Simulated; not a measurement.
# The cost of calculations on C2H5NSi

C2H5NSi has 9 atoms, and is taken here as neutral and with spin multiplicity 1. A run at the CCSD(T)/def2-TZVPP level (205 basis functions) needed 72 s, on 2 threads of an Arm Neoverse V1. Every run below took under five minutes.

Neighbour distances: Si–C 1.84 Å, C–N 1.20 to 1.28 Å, Si–H 1.48 to 1.49 Å, C–H 1.08 Å. Single points, computed with an electronic-structure code. Settings: def2-TZVPP (205 functions). Hardware for each run: 2 threads of an Arm Neoverse V1.
- PBE-D4: 2.2 s; energy −423.12597 hartree
- r²SCAN-D4: 4.1 s; energy −423.33375 hartree
- B3LYP-D4: 2.6 s; energy −423.47673 hartree
- PBE0-D4: 2.7 s; energy −423.15458 hartree, HOMO–LUMO gap 4.78 eV
- ωB97M-V: 9.0 s; energy −423.34950 hartree
- CCSD(T) (8 frozen orbitals): 72 s; energy −422.70341 hartree, correlation energy −0.71047 hartree

At the same numerical settings on the same kind of machine, r²SCAN-D4 took about 1.9 times as long as PBE-D4, ωB97M-V about 4.2 times and CCSD(T) about 33 times.

The CCSD(T) run was launched with `dft run in.yaml --threads 2 --pin off --events-out ev --progress --plain --max-ram 4352MiB`.

Each time is the wall time of a single run on a host shared with other jobs, which makes it rough. The times of the program are those of a development build of December 2026. Unless noted, its times include a search for a lower state from other starts. The results hold for the settings shown, and need not be converged.
